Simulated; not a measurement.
What PBE and CCSD(T) cost for C3H4BrF

C3H4BrF (SMILES CC(F)=CBr) has 9 atoms, and is taken here as neutral and with spin multiplicity 1. A run at the CCSD(T)/def2-TZVPP level (228 basis functions) needed 2.7 min, on 4 threads of an Arm Neoverse V1. Every run below took under five minutes.

Neighbour distances: C–Br 1.87 Å, C–F 1.34 Å, C–C 1.32 to 1.48 Å, C–H 1.08 to 1.09 Å. Single points, computed with an electronic-structure code. Hardware for each run: 4 threads of an Arm Neoverse V1.

Method     Basis                       Energy (hartree)  Correlation energy (hartree)  HOMO–LUMO gap (eV)  Dipole (D)  Wall time  Notes
PBE-D4     def2-TZVPP (228 functions)  −2790.16124       –                             4.99                2.50        2.3 s      also forces
r²SCAN-D4  def2-TZVPP (228 functions)  −2790.66495       –                             5.42                2.67        4.4 s      also forces
PBE0-D4    def2-TZVPP (228 functions)  −2790.26052       –                             7.15                –           2.6 s
ωB97M-V    def2-TZVPP (228 functions)  −2790.56726       –                             11.45               2.67        10 s       also forces
ωB97X-V    def2-TZVPP (228 functions)  −2790.48644       –                             11.66               –           7.0 s
B2PLYP     def2-TZVPP (228 functions)  −2790.24640       –                             –                   –           5.5 s      13 frozen orbitals
MP2        def2-QZVPP (437 functions)  −2789.29587       −1.38761                      –                   –           21 s       13 frozen orbitals
CCSD(T)    def2-TZVPP (228 functions)  −2788.93139       −1.08207                      –                   –           2.7 min    13 frozen orbitals

With matching settings and hardware, r²SCAN-D4/def2-TZVPP took about 2.0 times as long as PBE-D4/def2-TZVPP, and ωB97M-V/def2-TZVPP about 4.4 times. No ratio to PBE-D4/def2-TZVPP is drawn for the other higher levels, since the runs differ in settings.

The CCSD(T)/def2-TZVPP run was launched with:
    dft run in.yaml --threads 4 --pin off --events-out ev --progress --plain --max-ram 10444MiB

Each time is the wall time of a single run on a shared host, where other jobs can slow it. The program was a development build of December 2026, and later builds may differ in speed. Unless noted, its times include a search for a lower state from other starts. The results hold for the settings shown, and need not be converged.
